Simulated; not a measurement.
# What BLYP and PBE0 cost for SiN2H5Br

SiN2H5Br has 9 atoms, and is taken here with a charge of −1 and with spin multiplicity 2. A run at the PBE0/def2-TZVPD level (219 basis functions) took 36 s, on 1 thread of an Arm Neoverse V1. Every run below took under a minute.

Neighbour distances: Si–Br 2.28 Å, Si–N 1.71 Å, Si–H 1.48 Å, N–H 1.01 Å. Single point, run with an electronic-structure code. Settings: def2-TZVPD (219 functions); unrestricted; no search from other starts. PBE0 took 36 s on 1 thread of an Arm Neoverse V1. Result: energy −2975.76075 hartree.

Another geometry was used too. Neighbour distances: Si–Br 2.27 Å, Si–N 1.65 to 1.73 Å, Si–H 1.46 Å, N–H 1.01 to 1.04 Å. The geometry need not be a minimum. Single point with forces, computed with an electronic-structure code. Settings: aug-cc-pVDZ (154 functions); unrestricted; no search from other starts. BLYP took 2.1 s on 4 threads of an AMD EPYC 7B13 (Zen 3). Result: energy −2976.21449 hartree.

The PBE0/def2-TZVPD run was launched with `dft run input.yaml --threads 1 --pin off --max-ram 2610MiB --events-out events.jsonl --progress --plain --runs-dir runs`.

Times are wall-clock times, each measured once on a host shared with other jobs, which makes it rough. The times of the program are those of a development build of December 2026. The results hold for the settings shown, and need not be converged.
